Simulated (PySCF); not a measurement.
# Timings for C7H12O: X3LYP, PBE0 and more

C7H12O (SMILES C1CC(C2CCO2)C1) has 20 atoms, and is taken here as neutral and with spin multiplicity 1. An NMR calculation at the PBE0/pcSseg-1 level (196 basis functions) needed 43 s in PySCF, on 1 thread of an Intel Xeon Platinum 8259CL (Cascade Lake).

Neighbour distances: C–O 1.43 to 1.44 Å, C–C 1.52 to 1.54 Å, C–H 1.09 to 1.10 Å. NMR calculations, computed with PySCF 2.14.0 (with in-house routines). Settings: density fitting. Each one ran with 1 thread of an Intel Xeon Platinum 8259CL (Cascade Lake).
- PBE0 (pcSseg-1, 196 functions; also field gradients): 43 s; mean C shielding 147.2 ppm, mean H shielding 28.96 ppm, HOMO–LUMO gap 8.54 eV
- X3LYP (6-31G*, 136 functions): 25 s; mean C shielding 154.0 ppm, mean H shielding 29.69 ppm, HOMO–LUMO gap 9.09 eV
- mPW1PW91 (pcSseg-1, 196 functions; also field gradients): 42 s; mean C shielding 146.3 ppm, mean H shielding 29.02 ppm, HOMO–LUMO gap 8.60 eV

No ratio to PBE0/pcSseg-1 is drawn for X3LYP/6-31G* or mPW1PW91/pcSseg-1, since the runs differ in settings.

Each time is the wall time of a single run on a host shared with other jobs, which makes it rough. Results belong to these settings; their convergence is not shown here.
